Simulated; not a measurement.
# How long does HSE06 take for ZrSi17N24?

The system is a supercell of composition ZrSi17N24. A run at the HSE06 level (42 atoms, 1×1×1 shifted k mesh) took 8.6 s, on 8 threads of an AMD EPYC 9R45 (Zen 5), building on an earlier run. Every run below took under ten seconds.

Cell: 42 atoms, edges of 7.663, 7.663 and 8.778 Å, angles of 90°, 90° and 120°, 10.63 Å³ per atom. Single points with forces, run with an electronic-structure code. Settings: no spin polarisation. Each one ran with 8 threads of an AMD EPYC 9R45 (Zen 5).

| Method | Basis | k mesh | Gap (eV) | Largest force (eV/Å) | Wall time | Notes |
| --- | --- | --- | --- | --- | --- | --- |
| PBE | PAW (an earlier set), 420 eV | 2×2×2 shifted | 3.83 | 0.181 | 2.7 s | started from an earlier run; also populations and analysis of states |
| r²SCAN | PAW (an earlier set), 500 eV | 1×1×1 shifted | 4.48 | 0.241 | 2.0 s |  |
| HSE06 | PAW (an earlier set), 420 eV | 1×1×1 shifted | 5.44 | 0.127 | 8.6 s | started from an earlier run; also populations and analysis of states |

No ratio to PBE is drawn for r²SCAN or HSE06, since the runs differ in settings.

The HSE06 run was launched with `dft run input.yaml --threads 8 --pin off --max-ram 18841MiB --backend cpu --events-out ev --progress --plain --runs-dir out`.

Each time is the wall time of a single run on a host shared with other jobs, which makes it rough. The times of the program are those of a development build of December 2026. Gaps lie between the cell's highest filled and lowest empty level on the k mesh. The 1×1×1 mesh is coarse, and a denser one would cost more. Results belong to these settings; their convergence is not shown here.
